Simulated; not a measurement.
# The cost of calculations on CuB64N64

The system is a supercell of composition CuB64N64 with a charge of +1 per cell. A run at the HSE06 level (129 atoms, 1×1×1 shifted k mesh) needed 18 s, on one NVIDIA H100 GPU and 4 threads of an AMD EPYC 7R13 (Zen 3), building on an earlier run.

Cell: 129 atoms, edges of 9.953, 9.953 and 12.991 Å, angles of 90°, 90° and 120°, 8.64 Å³ per atom. Single points with forces, run with an electronic-structure code. Settings: no spin polarisation. Hardware for each run: one NVIDIA H100 GPU and 4 threads of an AMD EPYC 7R13 (Zen 3).

| Method | Basis | k mesh | Gap (eV) | Largest force (eV/Å) | Wall time | Notes |
| --- | --- | --- | --- | --- | --- | --- |
| PBE | PAW (an earlier set), 420 eV | 2×2×2 shifted | 3.72 | 0.039 | 8.4 s | started from an earlier run; also populations and analysis of states |
| r²SCAN | PAW (an earlier set), 500 eV | 1×1×1 shifted | 4.42 | 0.135 | 3.9 s |  |
| HSE06 | PAW (an earlier set), 420 eV | 1×1×1 shifted | 5.24 | 0.166 | 18 s | started from an earlier run; also populations and analysis of states |

No ratio to PBE is drawn for r²SCAN or HSE06, since the runs differ in settings.

Each time is the wall time of a single run on a host shared with other jobs, which makes it rough. Other jobs may have used the GPU too. The program was a development build of December 2026, and later builds may differ in speed. Gaps lie between the cell's highest filled and lowest empty level on the k mesh. The 1×1×1 mesh is coarse, and a denser one would cost more. Results belong to these settings; their convergence is not shown here.
